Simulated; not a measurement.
The cost of calculations on WS3O

WS3O has 5 atoms, and is taken here with a charge of −2 and with spin multiplicity 1. A run at the CCSD(T)/def2-SVPD level (139 basis functions) needed 24 s, on 4 threads of an Arm Neoverse V2, building on an earlier run. Every run below took under a minute.

Neighbour distances: W–S 2.24 Å, W–O 1.74 Å. Single points, computed with an electronic-structure code. Settings: no search from other starts; core potential; started from an earlier run. Each one ran with 4 threads of an Arm Neoverse V2.

Method     Basis                       Energy (hartree)  Correlation energy (hartree)  HOMO–LUMO gap (eV)  Wall time  Notes
PBE-D4     def2-TZVPD (221 functions)  −1336.71535       –                             2.44                2.6 s
r²SCAN-D4  def2-TZVPD (221 functions)  −1337.16688       –                             3.03                6.5 s
HF         def2-TZVPD (221 functions)  −1334.07715       –                             6.76                2.7 s
HSE06-D4   def2-TZVPD (221 functions)  −1336.70126       –                             3.12                4.2 s
LC-ωPBE    def2-TZVPD (221 functions)  −1336.81533       –                             6.83                3.6 s
PBE0-D4    def2-TZVPD (221 functions)  −1336.72636       –                             3.73                4.6 s
B2PLYP     def2-TZVPD (221 functions)  −1336.67984       –                             –                   7.0 s      16 frozen orbitals
MP2        def2-TZVPD (221 functions)  −1335.32047       −1.24330                      –                   3.4 s      16 frozen orbitals
RPA@PBE    def2-TZVPD (221 functions)  −1335.78019       −1.78958                      –                   7.0 s      16 frozen orbitals
CCSD(T)    def2-SVPD (139 functions)   −1334.62813       −1.06081                      –                   24 s       16 frozen orbitals

No ratio to PBE-D4/def2-TZVPD is drawn for the higher levels, because of different settings or a start from an earlier run. The highest filled level lies above zero in at least one run, where the extra charge is then held only by the finite basis.

The CCSD(T)/def2-SVPD run was launched with:
    dft run in.yaml --threads 4 --pin off --events-out ev --progress --plain --max-ram 3916MiB

Each time is the wall time of a single run on a shared host, where other jobs can slow it. The times of the program are those of a development build of December 2026. The results hold for the settings shown, and need not be converged.
